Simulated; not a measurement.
# The cost of calculations on La7Ni3

The system is a crystal of composition La7Ni3. A run at the r²SCAN level (20 atoms, 4×4×5 k mesh) needed 69 s, on 6 threads of an Intel Xeon Platinum 8259CL (Cascade Lake).

Starting cell: 20 atoms, space group P6_3mc, edges of 10.046, 10.046 and 6.514 Å, angles of 90°, 90° and 120°, 28.47 Å³ per atom. Relaxation of cell and atoms, run with an electronic-structure code. Settings: plane waves to 420 eV with PAW; a 6×6×6 k mesh; no spin polarisation. PBE took 25 min on 4 threads of an AMD EPYC (Zen 3). Result: relaxed volume 28.69 Å³/atom, no gap.

Another cell: 20 atoms, space group P6_3mc, edges of 10.140, 10.140 and 6.475 Å, angles of 90°, 90° and 120°, 28.83 Å³ per atom. Single point with forces and stress, run with an electronic-structure code. Settings: plane waves to 500 eV with PAW (an earlier set); a 4×4×5 k mesh; no spin polarisation. r²SCAN took 69 s on 6 threads of an Intel Xeon Platinum 8259CL (Cascade Lake). Result: no gap, pressure −0.9 GPa, largest force 0.321 eV/Å.

The r²SCAN run was launched with `dft run input.yaml --threads 6 --pin off --max-ram 14336MiB --backend cpu --events-out ev --progress --plain --runs-dir out`.

Each time is the wall time of a single run on a host shared with other jobs, which makes it rough. The program was a development build of December 2026, and later builds may differ in speed. The results hold for the settings shown, and need not be converged.
